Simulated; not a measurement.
# MgAl36N36: results and run times by method

The system is a supercell of composition MgAl36N36. A run at the HSE06 level (73 atoms, 1×1×1 shifted k mesh) took 29 s, on 8 threads of an AMD EPYC 9R45 (Zen 5), building on an earlier run.

Cell: 73 atoms, edges of 9.389, 9.389 and 10.035 Å, angles of 90°, 90° and 120°, 10.49 Å³ per atom. Single points with forces, computed with an electronic-structure code. Settings: no spin polarisation. Each run used 8 threads of an AMD EPYC 9R45 (Zen 5).
- PBE (plane waves to 420 eV with PAW (an earlier set); 2×2×2 shifted mesh; started from an earlier run; also populations and analysis of states): 7.8 s; gap 0.82 eV, largest force 0.130 eV/Å
- r²SCAN (plane waves to 500 eV with PAW (an earlier set); 1×1×1 shifted mesh): 4.1 s; gap 1.32 eV, largest force 0.185 eV/Å
- HSE06 (plane waves to 420 eV with PAW (an earlier set); 1×1×1 shifted mesh; started from an earlier run; also populations and analysis of states): 29 s; gap 1.74 eV, largest force 0.202 eV/Å

No ratio to PBE is drawn for r²SCAN or HSE06, since the runs differ in settings.

The HSE06 run was launched with `dft run input.yaml --threads 8 --pin off --max-ram 19783MiB --backend cpu --events-out ev --progress --plain --runs-dir out`.

Times are wall-clock times, each measured once on a host shared with other jobs, which makes it rough. The program was a development build of December 2026, and later builds may differ in speed. Gaps lie between the cell's highest filled and lowest empty level on the k mesh. The 1×1×1 mesh is coarse, and a denser one would cost more. The results hold for the settings shown, and need not be converged.
